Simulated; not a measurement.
The cost of calculations on In4Sb3

In4Sb3 has 7 atoms, and is taken here with a charge of +1 and with spin multiplicity 5, which need not be its ground state. A run at the PBE0-D4/def2-TZVP level (350 basis functions) finished in 55 s, on 4 threads of an Arm Neoverse V1, building on an earlier run. Every run below took under a minute.

Neighbour distances: Sb–Sb 2.95 to 3.00 Å, In–Sb 3.17 to 3.39 Å, In–In 3.29 to 3.32 Å. Single points, run with an electronic-structure code. Settings: def2-TZVP (350 functions); unrestricted; no search from other starts; core potential; started from an earlier run. Each run used 4 threads of an Arm Neoverse V1.

Method     Energy (hartree)  Wall time
PBE-D4     −1481.35605       24 s
r²SCAN-D4  −1481.87361       52 s
PBE0-D4    −1481.35119       55 s

No ratio to PBE-D4 is drawn for r²SCAN-D4 or PBE0-D4, because of a start from an earlier run.

The PBE0-D4 run was launched with:
    dft run in.yaml --threads 4 --pin off --events-out ev --progress --plain --max-ram 6963MiB

Each time is the wall time of a single run on a host shared with other jobs, which makes it rough. The program was a development build of December 2026, and later builds may differ in speed. The results hold for the settings shown, and need not be converged.
